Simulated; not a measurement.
# Al47O71F: results and run times by method

The system is a supercell of composition Al47O71F with a charge of +1 per cell. A run at the HSE06 level (119 atoms, 1×1×1 shifted k mesh) finished in 62 s, on one NVIDIA GB200 GPU and 8 threads of an Arm Neoverse V2. Every run below took under five minutes.

Cell: 119 atoms, edges of 9.548, 9.548 and 13.014 Å, angles of 90°, 90° and 120°, 8.63 Å³ per atom. Single point with forces, populations and analysis of states, computed with an electronic-structure code. Settings: plane waves to 420 eV with PAW; a 1×1×1 shifted k mesh; spin-polarised; symmetry off; total moment held. HSE06 took 62 s on one NVIDIA GB200 GPU and 8 threads of an Arm Neoverse V2. Result: gap 0.60 eV, largest force 1.401 eV/Å, net moment 1.00 μB.

At one k point in this cell, the results of HSE06 may be off. The forces show that the atoms are well away from equilibrium.

Starting cell: 119 atoms, edges of 9.548, 9.548 and 13.014 Å, angles of 90°, 90° and 120°, 8.63 Å³ per atom. Its atoms' positions may differ from those above. Relaxation of the atoms, computed with an electronic-structure code. Further output: populations. Settings: plane waves to 420 eV with PAW; a 1×1×1 shifted k mesh; spin-polarised; symmetry off. PBEsol took 11 s on one NVIDIA GB200 GPU and 8 threads of an Arm Neoverse V2. Result: gap 0.07 eV, net moment 3.00 μB.

The HSE06 run was launched with `dft run in.yaml --threads 8 --pin off --max-ram 118750MiB --runs-dir r --events-out ev --progress --plain --backend cuda --devices 0, --max-vram 170GiB`.

Times are wall-clock times, each measured once on a host shared with other jobs, which makes it rough. Other jobs may have used the GPU too. The program was a development build of December 2026, and later builds may differ in speed. With spin, its times can include a search for a lower state. Gaps lie between the cell's highest filled and lowest empty level on the k mesh. The 1×1×1 mesh is coarse, and a denser one would cost more. Some runs may not have reached the lowest state. Results belong to these settings; their convergence is not shown here.
